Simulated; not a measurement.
Hf3N4: results and run times by method

The system is a periodic cell of composition Hf3N4. A run at the HSE06 level (28 atoms, 2×4×2 k mesh) finished in 3.6 min, on one NVIDIA H100 GPU and 4 threads of an AMD EPYC 7R13 (Zen 3). Every run below took under five minutes.

Cell: 28 atoms, space group Pnma, edges of 9.796, 3.235 and 10.687 Å, angles of 90°, 12.10 Å³ per atom. Single points with forces, stress and bands on a path, run with an electronic-structure code. Settings: no spin polarisation. Hardware for each run: one NVIDIA H100 GPU and 4 threads of an AMD EPYC 7R13 (Zen 3).

Method  Basis        k mesh  Gap (eV)  Pressure (GPa)  Largest force (eV/Å)  Wall time  Notes
PBE     PAW, 420 eV  4×8×4   1.02      3.9             0.154                 25 s
r²SCAN  PAW, 500 eV  4×8×4   1.37      0.0             0.005                 34 s       also fields on a grid
HSE06   PAW, 420 eV  2×4×2   1.93      −0.2            0.067                 3.6 min
PBE0    PAW, 420 eV  2×4×2   2.63      0.0             0.072                 4.7 min

No ratio to PBE is drawn for r²SCAN, HSE06 or PBE0, since the runs differ in settings.

Starting cell: 28 atoms, space group Pnma, edges of 9.856, 3.250 and 10.740 Å, angles of 90°, 12.29 Å³ per atom. Relaxation of cell and atoms, run with an electronic-structure code. Further output: fields on a grid. Settings: plane waves to 500 eV with PAW; a 2×8×2 k mesh; no spin polarisation. r²SCAN took 76 s on one NVIDIA H100 GPU and 4 threads of an AMD EPYC 7R13 (Zen 3). Result: relaxed volume 12.10 Å³/atom, gap 1.37 eV.

Times are wall-clock times, each measured once on a shared host, where other jobs can slow it. Other jobs may have used the GPU too. The program was a development build of December 2026, and later builds may differ in speed. Gaps are read on the k mesh, which can miss the band edges. Results belong to these settings; their convergence is not shown here.
